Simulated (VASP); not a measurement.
# What PBE and r²SCAN cost for TlC

The system is a crystal of composition TlC. A run at the r²SCAN level (2 atoms, 10×10×10 k mesh) finished in 1.7 min in VASP, with 1 MPI rank on an AMD EPYC 7R13 (Zen 3). Every run below took under five minutes.

Cell: 2 atoms, space group Pm-3m, edges of 3.235 Å, angles of 90°, 16.92 Å³ per atom. Single points, computed with VASP 6.6.1. Settings: plane waves to 600 eV with PAW (C, Tl_d); no spin polarisation.

| Method | k mesh | Gap (eV) | Pressure (GPa) | Wall time | Hardware |
| --- | --- | --- | --- | --- | --- |
| PBE | 8×8×8 | none | 0.3 | 14 s | 1 MPI rank, AMD EPYC 7R13 (Zen 3) |
| PBEsol-D4 | 7×7×7 | none | −7.2 | 7.0 s | 1 MPI rank, AMD EPYC 9R14 (Zen 4) |

No cost ratio is given, since the runs differ in hardware and settings. A busy host probably lengthened the run of PBE.

Another cell: 2 atoms, space group Pm-3m, edges of 3.322 Å, angles of 90°, 18.33 Å³ per atom. Single point with fields on a grid, computed with VASP 6.6.1. Settings: plane waves to 660 eV with PAW (C, Tl_d); a 10×10×10 k mesh; no spin polarisation. r²SCAN took 1.7 min with 1 MPI rank on an AMD EPYC 7R13 (Zen 3). Result: no gap, pressure −5.9 GPa.

The time of r²SCAN includes a first step with PBE, which took 23 s. A busy host probably lengthened the run of r²SCAN.

Each step of the r²SCAN run was launched with `mpirun -np 1 vasp_std > vasp.out`.

Each time is the wall time of a single run on a shared host, where other jobs can slow it. Results belong to these settings; their convergence is not shown here.
